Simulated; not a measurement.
# The cost of calculations on ThSb

The system is a periodic cell of composition ThSb. A run at the r²SCAN level (4 atoms, 6×6×8 k mesh) needed 25 s, on 2 threads of an Arm Neoverse V1. Every run below took under a minute.

Cell: 4 atoms, edges of 5.541, 5.541 and 3.880 Å, angles of 90°, 29.79 Å³ per atom. Single points with forces, stress and populations, run with an electronic-structure code. Settings: a 6×6×8 k mesh; no spin polarisation. Each one ran with 2 threads of an Arm Neoverse V1.
- LDA (plane waves to 420 eV with PAW): 8.0 s; no gap, pressure −7.2 GPa
- PBEsol (plane waves to 420 eV with PAW): 8.4 s; no gap, pressure −5.7 GPa
- r²SCAN (plane waves to 500 eV with PAW; also fields on a grid): 25 s; no gap, pressure −2.5 GPa

No ratio to LDA is drawn for r²SCAN, since the runs differ in settings.

The r²SCAN run was launched with `dft run input.yaml --threads 2 --pin off --max-ram 3072MiB --backend cpu --events-out ev --progress --plain --runs-dir out`.

Each time is the wall time of a single run on a shared host, where other jobs can slow it. The program was a development build of December 2026, and later builds may differ in speed. The results hold for the settings shown, and need not be converged.
